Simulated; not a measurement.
# The cost of calculations on CsBrF

The system is a crystal of composition CsBrF. A run at the HSE06 level (6 atoms, 6×6×6 k mesh) took 9.0 min, on 4 threads of an Arm Neoverse V2. Every run below took under ten minutes.

Cell: 6 atoms, space group I4/mmm, edges of 10.451 Å, angles of 156.2°, 156.2° and 33.9°, 30.86 Å³ per atom. Single points with forces and stress, computed with an electronic-structure code. Settings: no spin polarisation. Each run used 4 threads of an Arm Neoverse V2.

| Method | Basis | k mesh | Gap (eV) | Pressure (GPa) | Largest force (eV/Å) | Wall time | Notes |
| --- | --- | --- | --- | --- | --- | --- | --- |
| PBE | PAW, 420 eV | 8×8×8 | 2.55 | 1.1 | 0.158 | 8.4 s | also bands on a path |
| r²SCAN | PAW, 500 eV | 8×8×8 | 2.89 | 0.0 | 0.002 | 12 s | also bands on a path |
| HSE06 | PAW, 420 eV | 6×6×6 | 3.86 | 0.2 | 0.467 | 9.0 min | also bands on a path |
| LC-ωPBE | PAW, 420 eV | 6×6×6 | 9.36 | −0.3 | 1.215 | 3.9 min |  |

No ratio to PBE is drawn for r²SCAN, HSE06 or LC-ωPBE, since the runs differ in settings.

Starting cell: 6 atoms, space group I4/mmm, edges of 10.499 Å, angles of 155.7°, 155.7° and 34.6°, 32.58 Å³ per atom. Relaxations of cell and atoms, run with an electronic-structure code. Settings: an 8×8×8 k mesh; no spin polarisation. Each one ran with 4 threads of an Arm Neoverse V2.

| Method | Basis | Relaxed volume (Å³/atom) | Gap (eV) | Wall time |
| --- | --- | --- | --- | --- |
| LDA | PAW, 420 eV | 27.72 | 2.54 | 33 s |
| r²SCAN | PAW, 500 eV | 30.86 | 2.89 | 65 s |

No ratio is drawn from the two times, since the runs differ in settings.

The HSE06 run was launched with `dft run input.yaml --threads 4 --pin off --max-ram 5529MiB --backend cpu --events-out ev --progress --plain --runs-dir out`.

Each time is the wall time of a single run on a shared host, where other jobs can slow it. The program was a development build of December 2026, and later builds may differ in speed. Gaps are read on the k mesh, which can miss the band edges. Results belong to these settings; their convergence is not shown here.
